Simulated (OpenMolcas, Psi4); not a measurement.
# The cost of calculations on CHClFNOSi

CHClFNOSi (SMILES O=C=N[SiH](F)Cl) has 7 atoms, and is taken here as neutral and with spin multiplicity 3, which need not be its ground state.

Neighbour distances include: Si–Cl 2.03 Å, Si–F 1.58 Å, Si–N 1.69 Å, C–O 1.16 Å. Single points, computed with OpenMolcas 26.06. Settings: 6-31G* (94 functions); unrestricted. Each run used 1 thread of an AMD EPYC 7R43 (Zen 3).

| Method | Energy (hartree) | Dipole (D) | Wall time |
| --- | --- | --- | --- |
| BLYP | −1018.04207 | 0.67 | 1.7 min |
| PBE | −1017.47692 | 0.66 | 71 s |
| TPSS | −1018.16394 | 0.78 | 2.4 min |
| r²SCAN | −1017.91187 | 0.96 | 2.4 min |
| HF | −1015.52927 | 1.88 | 2.4 min |
| B3LYP | −1018.11485 | 1.09 | 2.0 min |
| M06-2X | −1017.93465 | 1.35 | 3.5 min |
| PBE0 | −1017.53605 | 1.17 | 2.0 min |

With matching settings and hardware, PBE0 took about 1.7 times as long as PBE. No ratio to PBE is drawn for TPSS, r²SCAN or M06-2X, because of possibly different loads on the hosts.

The geometry is the same as above. Single points, computed with Psi4 1.11. Settings: 6-31G* (94 functions); unrestricted. Each run used 1 thread of an Intel Xeon 6975P-C (Granite Rapids).

| Method | Energy (hartree) | Dipole (D) | Notes |
| --- | --- | --- | --- |
| TPSSh | −1018.11994 | 0.99 |  |
| DSD-PBEP86 | −1016.94591 | – | 14 frozen orbitals; density fitting for correlation |

The DSD-PBEP86 run was launched with `python chclfnosi.py`.

Each time is the wall time of a single run on a shared host, where other jobs can slow it. The results hold for the settings shown, and need not be converged.
